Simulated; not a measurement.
# Timings for Zr7O15F: PBE, HSE06 and more

The system is a supercell of composition Zr7O15F with a charge of −2 per cell. A run at the HSE06 level (23 atoms, 1×1×1 shifted k mesh) needed 41 s, on one NVIDIA H100 GPU and 2 threads of an AMD EPYC 7R13 (Zen 3), building on an earlier run. Every run below took under a minute.

Cell: 23 atoms, edges of 7.357 Å, angles of 121°, 121° and 88.2°, 12.05 Å³ per atom. Single points with forces, run with an electronic-structure code. Settings: a 1×1×1 shifted k mesh; spin-polarised; total moment held. Each one ran with one NVIDIA H100 GPU and 2 threads of an AMD EPYC 7R13 (Zen 3).

| Method | Basis | Gap (eV) | Largest force (eV/Å) | Net moment (μB) | Wall time | Notes |
| --- | --- | --- | --- | --- | --- | --- |
| PBE | PAW, 550 eV | 0.27 | 0.025 | 1.00 | 22 s |  |
| r²SCAN | PAW, 500 eV | 0.44 | 0.482 | 1.00 | 27 s |  |
| HSE06 | PAW, 420 eV | 1.50 | 1.127 | 1.00 | 41 s | started from an earlier run; also populations, field gradients and analysis of states |

No ratio to PBE is drawn for r²SCAN or HSE06, since the runs differ in settings. At one k point in this cell, the results of HSE06 may be off.

Each time is the wall time of a single run on a host shared with other jobs, which makes it rough. Other jobs may have used the GPU too. The program was a development build of December 2026, and later builds may differ in speed. With spin, its times can include a search for a lower state. Gaps lie between the cell's highest filled and lowest empty level on the k mesh. The 1×1×1 mesh is coarse, and a denser one would cost more. Results belong to these settings; their convergence is not shown here.
